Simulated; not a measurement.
# C4H5F3Si: results and run times by method

C4H5F3Si (SMILES FC(F)(F)C#CC[SiH3]) has 13 atoms, and is taken here as neutral and with spin multiplicity 1. A run at the CCSD(T)/def2-SVP level (141 basis functions) needed 92 s, on 2 threads of an Intel Xeon at 2.5 GHz (Skylake/Cascade Lake). Every run below took under five minutes.

Neighbour distances include: Si–C 1.91 Å, C–F 1.34 Å, C–C 1.21 to 1.46 Å, Si–H 1.49 Å. Single points, computed with an electronic-structure code. Each one ran with 2 threads of an Intel Xeon at 2.5 GHz (Skylake/Cascade Lake).

| Method | Basis | Energy (hartree) | Correlation energy (hartree) | Wall time | Notes |
| --- | --- | --- | --- | --- | --- |
| MP2 | def2-TZVPP (329 functions) | −743.26835 | −1.49139 | 34 s | 12 frozen orbitals |
| CCSD(T) | def2-SVP (141 functions) | −742.37717 | −1.24875 | 92 s | 12 frozen orbitals |

No ratio is drawn from the two times, since the runs differ in settings.

Another geometry was used too. Neighbour distances include: Si–C 1.92 Å, C–F 1.35 Å, C–C 1.20 to 1.45 Å, Si–H 1.46 Å. Single point, computed with an electronic-structure code. Settings: def2-SVP (141 functions); no search from other starts. r²SCAN-D4 took 6.0 s on 2 threads of an Intel Xeon at 2.5 GHz (Skylake/Cascade Lake). Result: energy −743.70987 hartree, HOMO–LUMO gap 6.52 eV.

The CCSD(T)/def2-SVP run was launched with `dft run input.yaml --threads 2 --pin off --max-ram 5220MiB --events-out events.jsonl --progress --plain --runs-dir runs`.

Times are wall-clock times, each measured once on a shared host, where other jobs can slow it. The program was a development build of December 2026, and later builds may differ in speed. Unless noted, its times include a search for a lower state from other starts. Results belong to these settings; their convergence is not shown here.
